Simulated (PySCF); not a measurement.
# How long does M06-2X take for C4H4N?

C4H4N (SMILES C=CC1[C]=N1) has 9 atoms, and is taken here as neutral and with spin multiplicity 2. A run at the M06-2X/def2-TZVP level (179 basis functions) took 40 s in PySCF, on 1 thread of an Intel Xeon Platinum 8259CL (Cascade Lake). Every run below took under a minute.

Neighbour distances: C–N 1.22 to 1.57 Å, C–C 1.35 to 1.56 Å, C–H 1.09 to 1.10 Å. Single points, run with PySCF 2.14.0 (with in-house routines). Settings: unrestricted; density fitting. Each one ran with 1 thread of an Intel Xeon Platinum 8259CL (Cascade Lake).
- LDA (pcseg-1, 90 functions): 6.2 s; energy −207.50238 hartree, dipole 2.88 D
- TPSS-D3(BJ) (pcseg-2, 206 functions): 51 s; energy −209.54839 hartree, dipole 2.97 D
- M06-2X (def2-TZVP, 179 functions): 40 s; energy −209.40887 hartree, dipole 2.97 D

No ratio to LDA/pcseg-1 is drawn for TPSS-D3(BJ)/pcseg-2 or M06-2X/def2-TZVP, since the runs differ in settings.

Times are wall-clock times, each measured once on a host shared with other jobs, which makes it rough. The results hold for the settings shown, and need not be converged.
